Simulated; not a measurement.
# The cost of calculations on C4H9NS

C4H9NS (SMILES CCC(S)=NC) has 15 atoms, and is taken here as neutral and with spin multiplicity 1. A run at the CCSD(T)/def2-SVP level (133 basis functions) finished in 38 s, on 2 threads of an Arm Neoverse V1.

Neighbour distances include: C–S 1.82 Å, C–N 1.26 to 1.44 Å, C–C 1.52 to 1.53 Å, S–H 1.35 Å. Single points, computed with an electronic-structure code. Each one ran with 2 threads of an Arm Neoverse V1.
- MP2 (def2-TZVPP, 323 functions; 10 frozen orbitals): 18 s; energy −609.83346 hartree, correlation energy −1.06921 hartree
- CCSD(T) (def2-SVP, 133 functions; 10 frozen orbitals): 38 s; energy −609.35458 hartree, correlation energy −0.96301 hartree

No ratio is drawn from the two times, since the runs differ in settings.

Another geometry was used too. Neighbour distances include: C–S 1.77 Å, C–N 1.26 to 1.43 Å, C–C 1.51 to 1.53 Å, S–H 1.33 Å. Single point, computed with an electronic-structure code. Settings: def2-SVP (133 functions); no search from other starts. r²SCAN-D4 took 3.6 s on 2 threads of an Arm Neoverse V1. Result: energy −610.32743 hartree, HOMO–LUMO gap 4.86 eV.

The CCSD(T)/def2-SVP run was launched with `dft run input.yaml --threads 2 --pin off --max-ram 5220MiB --events-out events.jsonl --progress --plain --runs-dir runs`.

Times are wall-clock times, each measured once on a host shared with other jobs, which makes it rough. The program was a development build of December 2026, and later builds may differ in speed. Unless noted, its times include a search for a lower state from other starts. The results hold for the settings shown, and need not be converged.
